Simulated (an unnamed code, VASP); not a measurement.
The cost of calculations on SnH2

The system is a crystal of composition SnH2. A run at the HSE06 level (3 atoms, 4×4×4 k mesh) needed 4.8 min in VASP, with 1 MPI rank on an Intel Xeon Platinum 8481C (Sapphire Rapids).

Cell: 3 atoms, space group Fm-3m, edges of 3.754 Å, angles of 60°, 12.47 Å³ per atom. Single points, computed with VASP 6.6.1. Settings: no spin polarisation.

Method  Basis                  k mesh  Gap (eV)  Pressure (GPa)  Wall time  Hardware                                                 Notes
PBE     PAW (H, Sn_d), 500 eV  4×4×4   none      −0.3            6.7 s      1 MPI rank, Intel Xeon Platinum 8481C (Sapphire Rapids)
r²SCAN  PAW (H, Sn_d), 550 eV  8×8×8   none      0.0             76 s       1 MPI rank, Intel Xeon Platinum 8481C (Sapphire Rapids)
HSE06   PAW (H, Sn_d), 400 eV  4×4×4   none      −1.9            4.8 min    1 MPI rank, Intel Xeon Platinum 8481C (Sapphire Rapids)
HSE06   PAW (H, Sn_d), 400 eV  6×6×6   none      0.0             11 min     1 MPI rank, Intel Xeon                                   also fields on a grid
PBE0    PAW (H, Sn_d), 400 eV  4×4×4   none      −2.3            1.8 min    1 MPI rank, Intel Xeon Platinum 8481C (Sapphire Rapids)

No ratio to PBE is drawn for the higher levels, since the runs differ in hardware or settings. The times of r²SCAN, HSE06 (4×4×4 mesh), HSE06 (6×6×6 mesh) and PBE0 include a first step with PBE, which took 17 s, 5.5 s, 3.6 s and 2.8 s.

The cell is the same as above. Single points with forces and stress, computed with the unnamed code. Settings: no spin polarisation.

Method  Basis        k mesh  Gap (eV)  Pressure (GPa)  Hardware                                              Notes
PBE     PAW, 420 eV  6×6×6   none      1.7             4 threads, Arm Neoverse N1                            also fields on a grid
r²SCAN  PAW, 500 eV  8×8×8   none      0.0             4 threads, Intel Xeon Platinum 8259CL (Cascade Lake)  also bands on a path
HSE06   PAW, 420 eV  6×6×6   none      0.4             4 threads, Intel Xeon Platinum 8259CL (Cascade Lake)  also fields on a grid

No ratio to PBE is drawn for r²SCAN or HSE06, since the runs differ in hardware or settings.

Starting cell: 3 atoms, space group Fm-3m, edges of 3.726 Å, angles of 60°, 12.19 Å³ per atom. Relaxation of cell and atoms, computed with VASP 6.6.1. Settings: plane waves to 600 eV with PAW (H, Sn_d); an 8×8×8 k mesh; no spin polarisation. r²SCAN+rVV10 took 6.6 min with 1 MPI rank on an Intel Xeon Platinum 8375C (Ice Lake). Result: relaxed volume 12.34 Å³/atom, no gap.

The time of r²SCAN+rVV10 includes a first step with PBE, which took 23 s.

Each step of the HSE06 (VASP, 4×4×4 mesh) run was launched with:
    mpirun -np 1 vasp_std > vasp.out

Times are wall-clock times, each measured once on a shared host, where other jobs can slow it. The unnamed code was a development build of December 2026. The 4×4×4 mesh is coarse, and a denser one would cost more. Results belong to these settings; their convergence is not shown here.
